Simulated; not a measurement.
# The cost of calculations on Li2SrPb

The system is a crystal of composition Li2SrPb. A relaxation of cell and atoms at the r²SCAN level (4 atoms, 12×12×12 k mesh) needed 55 s, on 1 thread of an Arm Neoverse V1. Every run below took under a minute.

Starting cell: 4 atoms, space group Fm-3m, edges of 5.111 Å, angles of 60°, 23.60 Å³ per atom. Relaxations of cell and atoms, computed with an electronic-structure code. Settings: a 12×12×12 k mesh; no spin polarisation.
- PBE (plane waves to 420 eV with PAW): 23 s on 1 thread of an Arm Neoverse V2; relaxed volume 24.33 Å³/atom, no gap
- r²SCAN (plane waves to 500 eV with PAW): 55 s on 1 thread of an Arm Neoverse V1; relaxed volume 23.79 Å³/atom, no gap

No cost ratio is given, since the runs differ in hardware and settings.

The r²SCAN run was launched with `dft run input.yaml --threads 1 --pin off --max-ram 2560MiB --backend cpu --events-out ev --progress --plain --runs-dir out`.

Each time is the wall time of a single run on a shared host, where other jobs can slow it. The times of the program are those of a development build of December 2026. Results belong to these settings; their convergence is not shown here.
